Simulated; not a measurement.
What HF and r²SCAN cost for C3H2NNa

C3H2NNa has 7 atoms, and is taken here as neutral and with spin multiplicity 1. A run at the r²SCAN-D4/def2-SVP level (81 basis functions) needed 1.3 s, on 1 thread of an Intel Xeon 6975P-C (Granite Rapids). Every run below took under ten seconds.

Neighbour distances include: Na–N 2.25 Å, Na–C 2.20 Å, C–N 1.30 to 1.34 Å, C–C 1.20 Å. Single points, run with an electronic-structure code. Each one ran with 1 thread of an Intel Xeon 6975P-C (Granite Rapids).

Method     Basis                    Energy (hartree)  Wall time  Notes
r²SCAN-D4  def2-SVP (81 functions)  −332.12013        1.3 s      no search from other starts
HF         STO-3G (31 functions)    −326.80543        0.12 s

No cost ratio is given, since the runs differ in settings.

The r²SCAN-D4/def2-SVP run was launched with:
    dft run input.yaml --threads 1 --pin off --max-ram 2610MiB --events-out events.jsonl --progress --plain --runs-dir runs

Each time is the wall time of a single run on a host shared with other jobs, which makes it rough. The program was a development build of December 2026, and later builds may differ in speed. Unless noted, its times include a search for a lower state from other starts. The results hold for the settings shown, and need not be converged.
